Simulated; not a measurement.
# GeF3: results and run times by method

GeF3 has 4 atoms, and is taken here with a charge of −1 and with spin multiplicity 5, which need not be its ground state. A run at the RPA@PBE/def2-TZVPD level (174 basis functions) needed 7.5 s, on 4 threads of an Intel Xeon at 2.5 GHz, building on an earlier run. Every run below took under a minute.

Neighbour distances: Ge–F 1.80 to 2.05 Å. No bond of normal length joins GeF2 and F, which come within 1.99 Å. Single points, computed with an electronic-structure code. Settings: def2-TZVPD (174 functions); unrestricted; no search from other starts; started from an earlier run. Hardware for each run: 4 threads of an Intel Xeon at 2.5 GHz.

| Method | Energy (hartree) | Correlation energy (hartree) | Wall time | Notes |
| --- | --- | --- | --- | --- |
| PBE-D4 | −2375.92325 | – | 3.6 s |  |
| r²SCAN-D4 | −2376.38018 | – | 7.5 s |  |
| B3LYP-D4 | −2376.54826 | – | 6.5 s |  |
| PBE0-D4 | −2375.95251 | – | 7.0 s |  |
| ωB97X-V | −2376.18502 | – | 28 s |  |
| PBE-QIDH | −2375.57406 | – | 12 s | 12 frozen orbitals |
| MP2 | −2374.60468 | −0.93201 | 7.0 s | 12 frozen orbitals |
| RPA@PBE | −2375.05726 | −1.50885 | 7.5 s | 12 frozen orbitals |

No ratio to PBE-D4 is drawn for the higher levels, because of a start from an earlier run. The highest filled level lies above zero in at least one run, where the extra charge is then held only by the finite basis.

The RPA@PBE run was launched with `dft run in.yaml --threads 4 --pin off --events-out ev --progress --plain --max-ram 3916MiB`.

Each time is the wall time of a single run on a shared host, where other jobs can slow it. The times of the program are those of a development build of December 2026. Results belong to these settings; their convergence is not shown here.
